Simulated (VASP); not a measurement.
# How long does r²SCAN take for Rb2LiNbF6?

The system is a crystal of composition Rb2LiNbF6. A run at the r²SCAN level (10 atoms, 5×5×5 k mesh) needed 11 min in VASP, with 1 MPI rank on an AMD EPYC 9R45 (Zen 5).

Starting cell: 10 atoms, space group Fm-3m, edges of 6.041 Å, angles of 60°, 15.59 Å³ per atom. Relaxations of cell and atoms, computed with VASP 6.6.1. Settings: a 5×5×5 k mesh; no spin polarisation.
- LDA (plane waves to 600 eV with PAW (F, Li_sv, Nb_sv, Rb_sv)): 5.2 min with 1 MPI rank on an AMD EPYC 9R45 (Zen 5); relaxed volume 13.38 Å³/atom, no gap
- PBEsol (plane waves to 750 eV with PAW (F, Li_sv, Nb_sv, Rb_sv)): 15 min with 1 MPI rank on an Intel Xeon; relaxed volume 14.51 Å³/atom, no gap

No ratio is drawn from the two times, since the runs differ in hardware and settings.

Cell: 10 atoms, space group Fm-3m, edges of 6.041 Å, angles of 60°, 15.59 Å³ per atom. Single point with forces and stress, computed with VASP 6.6.1. Settings: plane waves to 830 eV with PAW (F, Li_sv, Nb_sv, Rb_sv); a 5×5×5 k mesh; no spin polarisation. r²SCAN took 11 min with 1 MPI rank on an AMD EPYC 9R45 (Zen 5). Result: no gap, pressure −3.9 GPa, largest force 0.343 eV/Å.

The time of r²SCAN includes a first step with PBE, which took 2.3 min.

Each step of the r²SCAN run was launched with `mpirun -np 1 vasp_std > vasp.out`.

Times are wall-clock times, each measured once on a host shared with other jobs, which makes it rough. Results belong to these settings; their convergence is not shown here.
